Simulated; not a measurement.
NbH4 at 3 levels of theory: results, times and hardware

NbH4 has 5 atoms, and is taken here with a charge of +1 and with spin multiplicity 3, which need not be its ground state. A run at the PBE0-D4/def2-TZVP level (64 basis functions) took 1.4 s, on 4 threads of an Intel Xeon Platinum 8488C (Sapphire Rapids).

Neighbour distances: Nb–H 1.76 Å. Single points, run with an electronic-structure code. Settings: def2-TZVP (64 functions); unrestricted; no search from other starts; core potential. Each one ran with 4 threads of an Intel Xeon Platinum 8488C (Sapphire Rapids).

Method     Energy (hartree)  Wall time  Notes
PBE-D4     −58.86645         0.45 s     started from an earlier run
r²SCAN-D4  −58.87362         0.80 s     started from an earlier run
PBE0-D4    −58.82585         1.4 s

No ratio to PBE-D4 is drawn for r²SCAN-D4 or PBE0-D4, because of different settings or a start from an earlier run.

The PBE0-D4 run was launched with:
    dft run in.yaml --threads 4 --pin off --events-out ev --progress --plain --max-ram 3916MiB

Times are wall-clock times, each measured once on a shared host, where other jobs can slow it. The program was a development build of December 2026, and later builds may differ in speed. The results hold for the settings shown, and need not be converged.
